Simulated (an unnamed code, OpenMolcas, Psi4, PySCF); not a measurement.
# GeH3Br at 14 levels of theory: results, times and hardware

GeH3Br has 5 atoms, and is taken here with a charge of +1 and with spin multiplicity 2. A run at the CCSD(T)/aug-cc-pVDZ level (99 basis functions) needed 5.6 min in the unnamed code, on 1 thread of an Arm Neoverse V1.

Neighbour distances: Ge–Br 2.31 Å, Ge–H 1.53 Å. Single points, computed with the unnamed code. Settings: unrestricted. Each one ran with 1 thread of an Arm Neoverse V1.

| Method | Basis | Energy (hartree) | Correlation energy (hartree) | Wall time | Notes |
| --- | --- | --- | --- | --- | --- |
| BLYP | aug-cc-pVDZ (99 functions) | −4652.62401 | – | 84 s |  |
| PBE | aug-cc-pVDZ (99 functions) | −4651.83862 | – | 61 s |  |
| B97M-V | aug-pcseg-2 (187 functions) | −4651.80977 | – | 6.5 min |  |
| HF | aug-cc-pVDZ (99 functions) | −4649.14315 | – | 62 s |  |
| B3LYP | aug-cc-pVDZ (99 functions) | −4652.62045 | – | 2.8 min |  |
| PBE0 | aug-cc-pVDZ (99 functions) | −4651.98084 | – | 2.9 min |  |
| MP2 | aug-cc-pVDZ (99 functions) | −4649.37926 | −0.23610 | 2.8 min | 18 frozen orbitals |
| RPA@PBE0 | aug-cc-pVDZ (99 functions) | −4649.52189 | −0.40892 | 3.3 min | 18 frozen orbitals |
| CCSD(T) | aug-cc-pVDZ (99 functions) | −4649.42406 | −0.28091 | 5.6 min | 18 frozen orbitals |

No ratio to PBE/aug-cc-pVDZ is drawn for the higher levels, because of different settings or searches for a lower state. MP2/aug-cc-pVDZ gives 84 % of the correlation energy of CCSD(T)/aug-cc-pVDZ.

The geometry is the same as above. Single points, computed with PySCF 2.14.0. Settings: aug-cc-pVDZ (99 functions); unrestricted. Each one ran with 1 thread of an Arm Neoverse V1.

| Method | Energy (hartree) | Correlation energy (hartree) | Notes |
| --- | --- | --- | --- |
| r²SCAN | −4652.51561 | – |  |
| PBE0 | −4651.98083 | – |  |
| B2PLYP | −4651.70092 | – | 18 frozen orbitals |
| CCSD(T) | −4649.42406 | −0.28091 | 18 frozen orbitals |

The geometry is the same as above. Single points, computed with OpenMolcas 26.06. Settings: aug-cc-pVDZ (99 functions); unrestricted. Each one ran with 1 thread of an Arm Neoverse V1.

| Method | Energy (hartree) |
| --- | --- |
| PBE | −4651.83861 |
| r²SCAN | −4652.51562 |
| HF | −4649.14315 |
| B3LYP | −4652.62044 |

The geometry is the same as above. Single points, computed with Psi4 1.11. Settings: aug-cc-pVDZ (99 functions); unrestricted. Hardware for each run: 1 thread of an AMD EPYC 9R45 (Zen 5).

| Method | Energy (hartree) | Correlation energy (hartree) | Notes |
| --- | --- | --- | --- |
| ωB97X-V | −4652.11164 | – |  |
| DSD-PBEP86 | −4650.74081 | – | 18 frozen orbitals; density fitting for correlation |
| MP3 | −4649.40855 | −0.26539 | 18 frozen orbitals |

No ratio to ωB97X-V is drawn for DSD-PBEP86 or MP3, since the runs differ in settings.

The CCSD(T)/aug-cc-pVDZ (unnamed code) run was launched with `dft run run.yaml --threads 1 --pin off --max-ram 3480MiB --events-out events.jsonl --progress --plain --runs-dir runs`.

Times are wall-clock times, each measured once on a host shared with other jobs, which makes it rough. The times of the unnamed code are those of a development build of December 2026. Unless noted, its times include a search for a lower state from other starts. Results belong to these settings; their convergence is not shown here.
